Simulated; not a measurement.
# How long does MP2 take for GaGeH4?

GaGeH4 has 6 atoms, and is taken here as neutral and with spin multiplicity 2. A run at the MP2/def2-TZVP level (120 basis functions) finished in 4.8 s, on 1 thread of an Arm Neoverse V1. Every run below took under a minute.

Neighbour distances: Ga–Ge 2.37 Å, Ge–H 1.54 Å, Ga–H 1.56 Å. Single points, run with an electronic-structure code. Settings: def2-TZVP (120 functions); unrestricted. Hardware for each run: 1 thread of an Arm Neoverse V1.
- PBE: 5.7 s; energy −4003.59592 hartree
- r²SCAN: 13 s; energy −4004.19316 hartree
- HF: 4.2 s; energy −4000.90815 hartree
- B3LYP: 8.1 s; energy −4004.31711 hartree
- MP2 (18 frozen orbitals): 4.8 s; energy −4001.37053 hartree, correlation energy −0.46238 hartree

No ratio to PBE is drawn for r²SCAN, B3LYP or MP2, because of searches for a lower state.

The MP2 run was launched with `dft run input.yaml --threads 1 --pin off --max-ram 3480MiB --events-out events.jsonl --progress --plain --runs-dir runs`.

Each time is the wall time of a single run on a host shared with other jobs, which makes it rough. The times of the program are those of a development build of December 2026. Unless noted, its times include a search for a lower state from other starts. Results belong to these settings; their convergence is not shown here.
